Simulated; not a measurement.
# C2H5BO at 2 levels of theory: results, times and hardware

C2H5BO has 9 atoms, and is taken here as neutral and with spin multiplicity 1. A geometry optimisation at the PBE0-D4/def2-TZVP level (154 basis functions) took 66 s, on 2 threads of an Arm Neoverse V1. Every run below took under five minutes.

Neighbour distances at the start include: C–O 1.41 Å, B–O 1.50 Å, C–C 1.47 Å, B–C 1.54 Å. Geometry optimisation, run with an electronic-structure code. Settings: def2-TZVP (154 functions). PBE0-D4 took 66 s on 2 threads of an Arm Neoverse V1. Result: energy −179.16078 hartree, dipole 1.74 D.

Neighbour distances at the start include: C–O 1.44 Å, B–O 1.44 Å, C–C 1.57 Å, B–C 1.57 Å. Geometry optimisation, computed with an electronic-structure code. Settings: def2-SVP (81 functions). PBE-D4 took 10 s on 2 threads of an Arm Neoverse V1. Result: energy −178.83826 hartree, dipole 3.22 D.

The PBE0-D4/def2-TZVP run was launched with `dft run in.yaml --threads 2 --pin off --events-out ev --progress --plain --max-ram 4352MiB`.

Times are wall-clock times, each measured once on a shared host, where other jobs can slow it. The program was a development build of December 2026, and later builds may differ in speed. Unless noted, its times include a search for a lower state from other starts. Results belong to these settings; their convergence is not shown here.
